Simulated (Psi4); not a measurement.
# The cost of calculations on GaHClF

GaHClF has 4 atoms, and is taken here with a charge of −1 and with spin multiplicity 2. A run at the B3LYP/aug-cc-pVDZ level (95 basis functions) finished in 48 s in Psi4, on 1 thread of an AMD EPYC 9R45 (Zen 5). Every run below took under five minutes.

Neighbour distances: Ga–Cl 2.12 Å, Ga–F 1.74 Å, Ga–H 1.54 Å. Single points, computed with Psi4 1.11. Settings: aug-cc-pVDZ (95 functions); unrestricted. Each one ran with 1 thread of an AMD EPYC 9R45 (Zen 5).
- B3LYP (also forces): 48 s; energy −2485.64748 hartree
- BHLYP: 20 s; energy −2485.51805 hartree
- M06-2X (also forces): 70 s; energy −2485.53051 hartree

No ratio to B3LYP is drawn for BHLYP or M06-2X, since the runs differ in settings. The highest filled level lies above zero in at least one run, where the extra charge is then held only by the finite basis.

The B3LYP run was launched with `python calc.py`.

Times are wall-clock times, each measured once on a host shared with other jobs, which makes it rough. The results hold for the settings shown, and need not be converged.
